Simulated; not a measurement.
Timings for CH6AlNSSi: PBE, CCSD(T) and more

CH6AlNSSi (SMILES C[Si]1(N)[AlH][S]1) has 11 atoms, and is taken here as neutral and with spin multiplicity 1. A run at the CCSD(T)/def2-TZVPP level (272 basis functions) took 2.7 min, on 4 threads of an Arm Neoverse V1. Every run below took under five minutes.

Neighbour distances include: Si–S 2.22 Å, Al–S 2.18 Å, Al–Si 2.32 Å, Si–N 1.71 Å. Single points, run with an electronic-structure code. Each one ran with 4 threads of an Arm Neoverse V1.

Method     Basis                       Energy (hartree)  Correlation energy (hartree)  HOMO–LUMO gap (eV)  Dipole (D)  Wall time  Notes
PBE-D4     def2-TZVPP (272 functions)  −1026.16822       –                             2.81                1.83        3.3 s      also forces
r²SCAN-D4  def2-TZVPP (272 functions)  −1026.60798       –                             3.19                1.87        7.0 s      also forces
B3LYP-D4   def2-TZVPP (272 functions)  −1026.81591       –                             4.18                1.91        7.0 s      also forces
PBE0-D4    def2-TZVPP (272 functions)  −1026.26112       –                             4.51                –           4.4 s
ωB97X-V    def2-TZVPP (272 functions)  −1026.56066       –                             8.52                –           11 s
B2PLYP     def2-TZVPP (272 functions)  −1026.28961       –                             –                   –           7.5 s      17 frozen orbitals
MP2        def2-QZVPP (504 functions)  −1025.18656       −0.81231                      –                   –           27 s       17 frozen orbitals
CCSD(T)    def2-TZVPP (272 functions)  −1025.18412       −0.84124                      –                   –           2.7 min    17 frozen orbitals

With matching settings and hardware, r²SCAN-D4/def2-TZVPP took about 2.1 times as long as PBE-D4/def2-TZVPP, and B3LYP-D4/def2-TZVPP about 2.1 times. No ratio to PBE-D4/def2-TZVPP is drawn for the other higher levels, since the runs differ in settings.

The CCSD(T)/def2-TZVPP run was launched with:
    dft run in.yaml --threads 4 --pin off --events-out ev --progress --plain --max-ram 10444MiB

Each time is the wall time of a single run on a host shared with other jobs, which makes it rough. The times of the program are those of a development build of December 2026. Unless noted, its times include a search for a lower state from other starts. Results belong to these settings; their convergence is not shown here.
